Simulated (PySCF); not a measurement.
# C8H8F at 2 levels of theory: results, times and hardware

C8H8F (SMILES Cc1ccc(F)c[cH+]c1) has 17 atoms, and is taken here with a charge of +1 and with spin multiplicity 1. An NMR calculation at the PBE0/pcSseg-1 level (193 basis functions) took 30 s in PySCF, on 1 thread of an Arm Neoverse V1. Every run below took under a minute.

Neighbour distances: C–F 1.32 Å, C–C 1.37 to 1.48 Å, C–H 1.08 to 1.09 Å. NMR calculations, run with PySCF 2.14.0 (with in-house routines). Settings: density fitting.

| Method | Basis | Mean C shielding (ppm) | Mean H shielding (ppm) | HOMO–LUMO gap (eV) | Wall time | Hardware | Notes |
| --- | --- | --- | --- | --- | --- | --- | --- |
| PW91 | def2-SVP (166 functions) | 54.4 | 24.96 | 3.56 | 49 s | 1 thread, Arm Neoverse N1 |  |
| PBE0 | pcSseg-1 (193 functions) | 39.6 | 24.65 | 5.37 | 30 s | 1 thread, Arm Neoverse V1 | also field gradients |

No ratio is drawn from the two times, since the runs differ in hardware and settings.

Each time is the wall time of a single run on a shared host, where other jobs can slow it. The results hold for the settings shown, and need not be converged.
